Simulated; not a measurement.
The cost of calculations on CHGaS

CHGaS has 4 atoms, and is taken here with a charge of +1 and with spin multiplicity 2. A run at the CCSDT(Q)/cc-pVDZ level (64 basis functions) finished in 7.8 min, on 1 thread of an Arm Neoverse V1. Every run below took under ten minutes.

Neighbour distances: Ga–S 2.01 Å, Ga–C 1.85 Å, C–H 1.08 Å. Single points, computed with an electronic-structure code. Settings: cc-pVDZ (64 functions); unrestricted. Each run used 1 thread of an Arm Neoverse V1.

Method    Energy (hartree)  Correlation energy (hartree)  Wall time  Notes
PBE       −2360.77369       –                             18 s
r²SCAN    −2361.22821       –                             79 s       also forces
HF        −2358.85233       –                             14 s
B3LYP     −2361.35094       –                             28 s
BHLYP     −2361.24565       –                             30 s
r²SCANh   −2361.21454       –                             71 s
B2PLYP    −2360.69019       –                             47 s       20 frozen orbitals
MP2       −2359.09125       −0.23892                      19 s       15 frozen orbitals; also forces
RPA@PBE   −2359.24061       −0.46096                      27 s       20 frozen orbitals
CCSD(T)   −2359.11797       −0.26564                      92 s       20 frozen orbitals; also forces
CCSDT(Q)  −2359.12159       −0.26925                      7.8 min    20 frozen orbitals

No ratio to PBE is drawn for the higher levels, because of different settings or searches for a lower state. ⟨S²⟩ of the unrestricted determinant reaches 1.77, against 0.75 for a pure spin state. CCSDT(Q) lies 3.62 millihartree below CCSD(T).

The CCSDT(Q) run was launched with:
    dft run in.yaml --threads 1 --pin off --events-out ev --progress --plain --max-ram 2393MiB

Each time is the wall time of a single run on a shared host, where other jobs can slow it. The times of the program are those of a development build of December 2026. Unless noted, its times include a search for a lower state from other starts. The results hold for the settings shown, and need not be converged.
